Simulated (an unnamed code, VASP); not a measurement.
# The cost of calculations on TiPb

The system is a crystal of composition TiPb. A relaxation of cell and atoms at the r²SCAN level (2 atoms, 6×6×6 k mesh) finished in 12 s in the unnamed code, on 1 thread of a virtual AMD Turin (Zen 5).

Starting cell: 2 atoms, space group Fm-3m, edges of 3.646 Å, angles of 60°, 17.14 Å³ per atom. Relaxation of cell and atoms, run with the unnamed code. Settings: plane waves to 500 eV with PAW; a 6×6×6 k mesh; no spin polarisation. r²SCAN took 12 s on 1 thread of a virtual AMD Turin (Zen 5). Result: relaxed volume 22.99 Å³/atom, no gap.

Starting cell: 2 atoms, space group Fm-3m, edges of 3.960 Å, angles of 60°, 21.95 Å³ per atom. Relaxation of cell and atoms, computed with VASP 6.6.1. Settings: plane waves to 500 eV with PAW (Pb_d, Ti_sv); a 13×13×13 k mesh; no spin polarisation; PBE. Result: relaxed volume 23.38 Å³/atom, no gap.

The r²SCAN run was launched with `dft run input.yaml --threads 1 --pin off --max-ram 2560MiB --backend cpu --events-out ev --progress --plain --runs-dir out`.

Times are wall-clock times, each measured once on a host shared with other jobs, which makes it rough. The unnamed code was a development build of December 2026, and later builds may differ in speed. The results hold for the settings shown, and need not be converged.
